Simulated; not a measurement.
# How long does HSE06 take for Al32N32F?

The system is a supercell of composition Al32N32F with a charge of −1 per cell. A run at the HSE06 level (65 atoms, 1×1×1 shifted k mesh) needed 8.2 s, on one NVIDIA GB200 GPU and 8 threads of an Arm Neoverse V2. Every run below took under ten seconds.

Cell: 65 atoms, edges of 8.755 Å, angles of 90°, 10.33 Å³ per atom. Single point with forces, populations and analysis of states, run with an electronic-structure code. Settings: plane waves to 420 eV with PAW; a 1×1×1 shifted k mesh; no spin polarisation; symmetry off. HSE06 took 8.2 s on one NVIDIA GB200 GPU and 8 threads of an Arm Neoverse V2. Result: gap 5.37 eV, largest force 0.203 eV/Å.

Starting cell: 65 atoms, edges of 8.755 Å, angles of 90°, 10.33 Å³ per atom. Its atoms' positions may differ from those above. Relaxation of the atoms, computed with an electronic-structure code. Further output: populations. Settings: plane waves to 420 eV with PAW; a 1×1×1 shifted k mesh; no spin polarisation; symmetry off. PBEsol took 3.2 s on one NVIDIA GB200 GPU and 8 threads of an Arm Neoverse V2. Result: gap 3.95 eV.

The HSE06 run was launched with `dft run in.yaml --threads 8 --pin off --max-ram 118750MiB --runs-dir r --events-out ev --progress --plain --backend cuda --devices 0, --max-vram 170GiB`.

Times are wall-clock times, each measured once on a shared host, where other jobs can slow it. Other jobs may have used the GPU too. The times of the program are those of a development build of December 2026. Gaps lie between the cell's highest filled and lowest empty level on the k mesh. The 1×1×1 mesh is coarse, and a denser one would cost more. The results hold for the settings shown, and need not be converged.
